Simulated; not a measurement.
# How long does r²SCAN take for Al2SiH4ClF?

Al2SiH4ClF has 9 atoms, and is taken here as neutral and with spin multiplicity 1. A run at the r²SCAN-D4/def2-SVP level (106 basis functions) took 2.7 s, on 1 thread of an Intel Xeon 6975P-C (Granite Rapids). Every run below took under ten seconds.

Neighbour distances include: Al–Cl 2.15 to 2.17 Å, Al–Si 2.53 to 2.60 Å, Al–Al 2.93 Å, Al–F 1.66 Å. Single points, computed with an electronic-structure code. Each run used 1 thread of an Intel Xeon 6975P-C (Granite Rapids).
- r²SCAN-D4 (def2-SVP, 106 functions; no search from other starts): 2.7 s; energy −1336.23565 hartree, HOMO–LUMO gap 2.03 eV
- HF (STO-3G, 45 functions): 0.44 s; energy −1318.59024 hartree

No cost ratio is given, since the runs differ in settings.

The r²SCAN-D4/def2-SVP run was launched with `dft run input.yaml --threads 1 --pin off --max-ram 2610MiB --events-out events.jsonl --progress --plain --runs-dir runs`.

Times are wall-clock times, each measured once on a host shared with other jobs, which makes it rough. The times of the program are those of a development build of December 2026. Unless noted, its times include a search for a lower state from other starts. Results belong to these settings; their convergence is not shown here.
